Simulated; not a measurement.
The cost of calculations on CH3BOS

CH3BOS (SMILES OBC=S) has 7 atoms, and is taken here as neutral and with spin multiplicity 1. A run at the CCSD(T)/def2-TZVPP level (177 basis functions) took 43 s, on 2 threads of an Arm Neoverse V1. Every run below took under a minute.

Neighbour distances include: C–S 1.61 Å, B–O 1.35 Å, B–C 1.57 Å, O–H 0.96 Å. Single points, run with an electronic-structure code. Each one ran with 2 threads of an Arm Neoverse V1.

Method      Basis                       Energy (hartree)  Correlation energy (hartree)  HOMO–LUMO gap (eV)  Dipole (D)  Wall time  Notes
LDA         def2-TZVPP (177 functions)  −535.70080        –                             1.14                –           1.4 s
BLYP-D4     def2-TZVPP (177 functions)  −538.23492        –                             1.27                –           2.2 s
B97M-V      def2-TZVPP (177 functions)  −538.14791        –                             1.68                –           8.5 s
r²SCAN-D4   def2-TZVPP (177 functions)  −538.15520        –                             1.52                2.62        4.8 s      also forces
HSE06-D4    def2-TZVPP (177 functions)  −537.94496        –                             2.62                –           3.0 s
PBE0-D4     def2-TZVPP (177 functions)  −537.95982        –                             3.40                –           2.7 s
r²SCAN0-D4  def2-TZVPP (177 functions)  −538.13234        –                             3.57                –           4.6 s
B2PLYP      def2-TZVPP (177 functions)  −538.02975        –                             –                   –           5.5 s      8 frozen orbitals
MP2         def2-QZVPP (331 functions)  −537.51456        −0.71320                      –                   –           17 s       8 frozen orbitals
RPA@PBE     def2-TZVPP (177 functions)  −537.82085        −1.08164                      –                   –           7.0 s      8 frozen orbitals
CCSD(T)     def2-TZVPP (177 functions)  −537.50918        −0.72553                      –                   –           43 s       8 frozen orbitals

With matching settings and hardware, B2PLYP/def2-TZVPP took about 4.1 times as long as LDA/def2-TZVPP, RPA@PBE/def2-TZVPP about 5.2 times and CCSD(T)/def2-TZVPP about 31 times. No ratio to LDA/def2-TZVPP is drawn for r²SCAN-D4/def2-TZVPP or MP2/def2-QZVPP, since the runs differ in settings.

The CCSD(T)/def2-TZVPP run was launched with:
    dft run in.yaml --threads 2 --pin off --events-out ev --progress --plain --max-ram 4352MiB

Times are wall-clock times, each measured once on a host shared with other jobs, which makes it rough. The times of the program are those of a development build of December 2026. Unless noted, its times include a search for a lower state from other starts. The results hold for the settings shown, and need not be converged.
